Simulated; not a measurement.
# C7H7FO at 3 levels of theory: results, times and hardware

C7H7FO (SMILES C#CC(C(=C)F)C(C)=O) has 16 atoms, and is taken here as neutral and with spin multiplicity 1. A run at the CCSD(T)/def2-SVP level (161 basis functions) needed 2.5 min, on 2 threads of an Arm Neoverse V1. Every run below took under five minutes.

Neighbour distances: C–F 1.34 Å, C–O 1.20 Å, C–C 1.21 to 1.56 Å, C–H 1.07 to 1.10 Å. Single points, run with an electronic-structure code. Each run used 2 threads of an Arm Neoverse V1.
- MP2 (def2-TZVPP, 377 functions; 9 frozen orbitals): 32 s; energy −445.11734 hartree, correlation energy −1.58476 hartree
- CCSD(T) (def2-SVP, 161 functions; 9 frozen orbitals): 2.5 min; energy −444.40121 hartree, correlation energy −1.38449 hartree

No cost ratio is given, since the runs differ in settings.

Another geometry was used too. Neighbour distances: C–F 1.35 Å, C–O 1.20 Å, C–C 1.20 to 1.55 Å, C–H 1.05 to 1.10 Å. Single point, computed with an electronic-structure code. Settings: def2-SVP (161 functions); no search from other starts. r²SCAN-D4 took 5.7 s on 2 threads of an Arm Neoverse V1. Result: energy −445.34252 hartree, HOMO–LUMO gap 4.32 eV.

The CCSD(T)/def2-SVP run was launched with `dft run input.yaml --threads 2 --pin off --max-ram 5220MiB --events-out events.jsonl --progress --plain --runs-dir runs`.

Times are wall-clock times, each measured once on a host shared with other jobs, which makes it rough. The times of the program are those of a development build of December 2026. Unless noted, its times include a search for a lower state from other starts. The results hold for the settings shown, and need not be converged.
